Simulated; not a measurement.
# Timings for PH2SeS: r²SCAN, CCSD(T) and more

PH2SeS (SMILES S[P][SeH]) has 5 atoms, and is taken here as neutral and with spin multiplicity 2. A run at the CCSD(T)/def2-SVP level (78 basis functions) needed 9.9 s, on 1 thread of an Intel Xeon 6975P-C (Granite Rapids). Every run below took under a minute.

Neighbour distances: P–Se 2.25 Å, P–S 2.12 Å, Se–H 1.48 Å, S–H 1.35 Å. Single points, run with an electronic-structure code. Settings: unrestricted. Each one ran with 1 thread of an Intel Xeon 6975P-C (Granite Rapids).

| Method | Basis | Energy (hartree) | Correlation energy (hartree) | Dipole (D) | Wall time | Notes |
| --- | --- | --- | --- | --- | --- | --- |
| PBE0 | def2-TZVPD (164 functions) | −3141.77922 | – | 0.95 | 12 s | also forces |
| MP2 | def2-TZVPP (160 functions) | −3139.88916 | −0.57780 | – | 7.5 s | 19 frozen orbitals |
| CCSD(T) | def2-SVP (78 functions) | −3139.26640 | −0.51550 | – | 9.9 s | 19 frozen orbitals |

No ratio to PBE0/def2-TZVPD is drawn for MP2/def2-TZVPP or CCSD(T)/def2-SVP, since the runs differ in settings.

Another geometry was used too. Neighbour distances: P–Se 2.23 Å, P–S 2.10 Å, Se–H 1.44 Å, S–H 1.33 Å. Single point, computed with an electronic-structure code. Settings: def2-SVP (78 functions); unrestricted; no search from other starts. r²SCAN-D4 took 3.6 s on 1 thread of an Intel Xeon 6975P-C (Granite Rapids). Result: energy −3141.71705 hartree.

The CCSD(T)/def2-SVP run was launched with `dft run input.yaml --threads 1 --pin off --max-ram 2610MiB --events-out events.jsonl --progress --plain --runs-dir runs`.

Each time is the wall time of a single run on a shared host, where other jobs can slow it. The program was a development build of December 2026, and later builds may differ in speed. Unless noted, its times include a search for a lower state from other starts. Results belong to these settings; their convergence is not shown here.
